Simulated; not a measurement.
# The cost of calculations on Zn6H18S6

Zn6H18S6 has 30 atoms, and is taken here with a charge of +1 and with spin multiplicity 2. A run at the PBE0-D4/def2-TZVP level (618 basis functions) finished in 2.4 min, on one NVIDIA H100 GPU and 2 threads of an AMD EPYC 7R13 (Zen 3).

Neighbour distances: Zn–S 2.38 to 2.74 Å, Zn–H 1.55 to 1.57 Å, S–H 1.36 Å. No bond of normal length joins its 7 pieces, which come within 0.78 Å. Single points, run with an electronic-structure code. Settings: def2-TZVP (618 functions); density fitting. Each one ran with one NVIDIA H100 GPU and 2 threads of an AMD EPYC 7R13 (Zen 3).

| Method | Energy (hartree) | Wall time | Notes |
| --- | --- | --- | --- |
| PBE-D4 | −13073.67071 | 15 s | unrestricted; no search from other starts; started from an earlier run |
| PBE0-D4 | −13073.97147 | 2.4 min | restricted open-shell |

No cost ratio is given, since the runs differ in settings.

The PBE0-D4 run was launched with `dft run in.yaml --threads 2 --pin off --events-out ev --progress --plain --max-ram 32768MiB --backend cuda --devices 0, --max-vram 18GiB`.

Times are wall-clock times, each measured once on a host shared with other jobs, which makes it rough. Other jobs may have used the GPU too. The program was a development build of December 2026, and later builds may differ in speed. Unless noted, its times include a search for a lower state from other starts. The results hold for the settings shown, and need not be converged.
